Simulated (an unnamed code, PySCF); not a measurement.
Timings for Si2NH5I4: PBE, CCSD(T) and more

Si2NH5I4 has 12 atoms, and is taken here as neutral and with spin multiplicity 1. A run at the CCSD(T)/def2-SVP level (179 basis functions) took 6.3 min in PySCF, on 4 threads of an AMD EPYC 9R45 (Zen 5).

Neighbour distances: Si–I 2.47 to 2.67 Å, Si–N 1.86 to 1.94 Å, Si–H 1.48 to 1.49 Å, N–H 1.03 Å. Single points, computed with PySCF 2.14.0. Settings: density fitting; core potential. Each run used 4 threads of an AMD EPYC 9R45 (Zen 5).

Method     Basis                       Energy (hartree)  Correlation energy (hartree)  HOMO–LUMO gap (eV)  Dipole (D)  Wall time  Notes
PBE-D4     def2-TZVPP (385 functions)  −1827.39686       –                             2.21                4.42        29 s
SVWN5      def2-TZVPP (385 functions)  −1823.40299       –                             2.13                4.45        23 s
r²SCAN-D4  def2-TZVPP (385 functions)  −1828.17956       –                             2.61                4.66        41 s
B3LYP-D4   def2-TZVPP (385 functions)  −1828.24189       –                             3.53                4.68        22 s
PBE0-D4    def2-TZVPP (385 functions)  −1827.55892       –                             3.99                4.67        21 s
ωB97M-V    def2-TZVPP (385 functions)  −1827.65774       –                             7.76                4.77        99 s
B2PLYP     def2-TZVPP (385 functions)  −1826.82850       –                             –                   –           24 s       27 frozen orbitals
MP2        def2-TZVPP (385 functions)  −1824.54604       −2.48910                      –                   –           13 s       27 frozen orbitals
CCSD(T)    def2-SVP (179 functions)    −1822.69057       −0.95118                      –                   –           6.3 min    27 frozen orbitals

On like hardware and at like settings, ωB97M-V/def2-TZVPP took about 3.4 times as long as PBE-D4/def2-TZVPP, B2PLYP/def2-TZVPP about 0.81 times and MP2/def2-TZVPP about 0.44 times. A ratio under one can come from fewer iterations or a quieter host. No ratio to PBE-D4/def2-TZVPP is drawn for CCSD(T)/def2-SVP, since the runs differ in settings.

Another geometry was used too. Neighbour distances: Si–I 2.47 to 2.67 Å, Si–N 1.86 to 1.93 Å, Si–H 1.48 to 1.49 Å, N–H 1.03 Å. Single points, run with the unnamed code. Settings: core potential. Each one ran with 8 threads of an Intel Xeon 6975P-C (Granite Rapids).

Method     Basis                     Energy (hartree)  Dipole (D)  Notes
PBE-D4     def2-TZVPP                −1827.39676       4.42        also forces
r²SCAN-D4  def2-TZVPP                −1828.17953       4.66        also forces
PBE0-D4    def2-TZVPP                −1827.55885       4.67        also forces
B2PLYP     def2-TZVPP                −1826.82855       –
MP2        def2-TZVPP                −1824.54639       –
CCSD(T)    def2-SVP (152 functions)  −1822.69051       –

The CCSD(T)/def2-SVP (PySCF) run was launched with:
    python input.py

Times are wall-clock times, each measured once on a shared host, where other jobs can slow it. The unnamed code was a development build of December 2026. The results hold for the settings shown, and need not be converged.
